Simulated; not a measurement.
# Timings for CH2AlISi: HF and r²SCAN

CH2AlISi (SMILES [SiH2]=[C-][Al+][I]) has 6 atoms, and is taken here as neutral and with spin multiplicity 1. A run at the r²SCAN-D4/def2-SVP level (86 basis functions) took 3.3 s, on 1 thread of an Arm Neoverse V1.

Neighbour distances: Al–I 2.56 Å, Si–C 1.78 Å, Al–C 1.88 Å, Si–H 1.47 to 1.48 Å. Single points, computed with an electronic-structure code. Hardware for each run: 1 thread of an Arm Neoverse V1.

| Method | Basis | Energy (hartree) | Wall time | Notes |
| --- | --- | --- | --- | --- |
| r²SCAN-D4 | def2-SVP (86 functions) | −868.70253 | 3.3 s | no search from other starts; core potential |
| HF | STO-3G (52 functions) | −7413.70319 | 0.66 s |  |

No ratio is drawn from the two times, since the runs differ in settings.

The r²SCAN-D4/def2-SVP run was launched with `dft run input.yaml --threads 1 --pin off --max-ram 2610MiB --events-out events.jsonl --progress --plain --runs-dir runs`.

Each time is the wall time of a single run on a shared host, where other jobs can slow it. The program was a development build of December 2026, and later builds may differ in speed. Unless noted, its times include a search for a lower state from other starts. Results belong to these settings; their convergence is not shown here.
